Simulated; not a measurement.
# AuSi63: results and run times by method

The system is a supercell of composition AuSi63 with a charge of −2 per cell. A run at the HSE06 level (64 atoms, 1×1×1 shifted k mesh) took 36 s, on one NVIDIA GB300 GPU and 8 threads of an Arm Neoverse V2. Every run below took under a minute.

Cell: 64 atoms, edges of 10.866 Å, angles of 90°, 20.04 Å³ per atom. Single points with forces, populations and analysis of states, run with an electronic-structure code. Settings: a 1×1×1 shifted k mesh; spin-polarised; symmetry off. Hardware for each run: one NVIDIA GB300 GPU and 8 threads of an Arm Neoverse V2.

| Method | Basis | Gap (eV) | Largest force (eV/Å) | Net moment (μB) | Wall time |
| --- | --- | --- | --- | --- | --- |
| r²SCAN | PAW, 500 eV | 0.32 | 0.076 | 1.00 | 8.1 s |
| HSE06 | PAW, 420 eV | – | 0.142 | – | 36 s |

No cost ratio is given, since the runs differ in settings. At one k point in this cell, the results of HSE06 may be off.

The HSE06 run was launched with `dft run in.yaml --threads 8 --pin off --max-ram 118750MiB --runs-dir r --events-out ev --progress --plain --backend cuda --devices 0,`.

Times are wall-clock times, each measured once on a shared host, where other jobs can slow it. Other jobs may have used the GPU too. The program was a development build of December 2026, and later builds may differ in speed. With spin, its times can include a search for a lower state. Gaps lie between the cell's highest filled and lowest empty level on the k mesh. The results hold for the settings shown, and need not be converged.
